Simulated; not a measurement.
# The cost of calculations on C24H20

C24H20 (SMILES [H]C=Cc1ccc(C=Cc2ccc(C=Cc3ccccc3)cc2)cc1) has 44 atoms, and is taken here as neutral and with spin multiplicity 3, which need not be its ground state. A run at the PBE0-D4/def2-TZVP level (864 basis functions) finished in 13 s, on one NVIDIA H100 GPU and 2 threads of an AMD EPYC 7R13 (Zen 3). Every run below took under a minute.

Neighbour distances: C–C 1.35 to 1.47 Å, C–H 1.10 to 1.11 Å. Single points, computed with an electronic-structure code. Settings: unrestricted; no search from other starts. Hardware for each run: one NVIDIA H100 GPU and 2 threads of an AMD EPYC 7R13 (Zen 3).
- PBE-D4 (def2-TZVP, 864 functions; density fitting; started from an earlier run): 7.5 s; energy −925.66894 hartree
- PBE0-D4 (def2-TZVP, 864 functions; density fitting): 13 s; energy −925.73404 hartree
- r²SCAN0 (STO-3G, 140 functions): 7.0 s; energy −914.66297 hartree

No ratio to PBE-D4/def2-TZVP is drawn for PBE0-D4/def2-TZVP or r²SCAN0/STO-3G, since the runs differ in settings. ⟨S²⟩ of the unrestricted determinant reaches 2.34, against 2.00 for a pure spin state.

The PBE0-D4/def2-TZVP run was launched with `dft run in.yaml --threads 2 --pin off --events-out ev --progress --plain --max-ram 22528MiB --backend cuda --devices 0, --max-vram 18GiB`.

Each time is the wall time of a single run on a host shared with other jobs, which makes it rough. Other jobs may have used the GPU too. The times of the program are those of a development build of December 2026. Results belong to these settings; their convergence is not shown here.
